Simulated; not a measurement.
CH7InSi: results and run times by method

CH7InSi (SMILES [CH3][InH2-][SiH2+]) has 10 atoms, and is taken here as neutral and with spin multiplicity 1. A run at the r²SCAN-D4/def2-SVP level (93 basis functions) took 2.5 s, on 2 threads of an Arm Neoverse V1. Every run below took under ten seconds.

Neighbour distances include: In–Si 2.67 Å, In–C 2.20 Å, In–H 1.71 to 1.75 Å, Si–H 1.48 Å. Single points, run with an electronic-structure code. Hardware for each run: 2 threads of an Arm Neoverse V1.

Method     Basis                    Energy (hartree)  Wall time  Notes
r²SCAN-D4  def2-SVP (93 functions)  −521.71997        2.5 s      no search from other starts; core potential
HF         STO-3G (48 functions)    −6009.87786       0.40 s

No cost ratio is given, since the runs differ in settings.

The r²SCAN-D4/def2-SVP run was launched with:
    dft run input.yaml --threads 2 --pin off --max-ram 4350MiB --events-out events.jsonl --progress --plain --runs-dir runs

Each time is the wall time of a single run on a shared host, where other jobs can slow it. The program was a development build of December 2026, and later builds may differ in speed. Unless noted, its times include a search for a lower state from other starts. The results hold for the settings shown, and need not be converged.
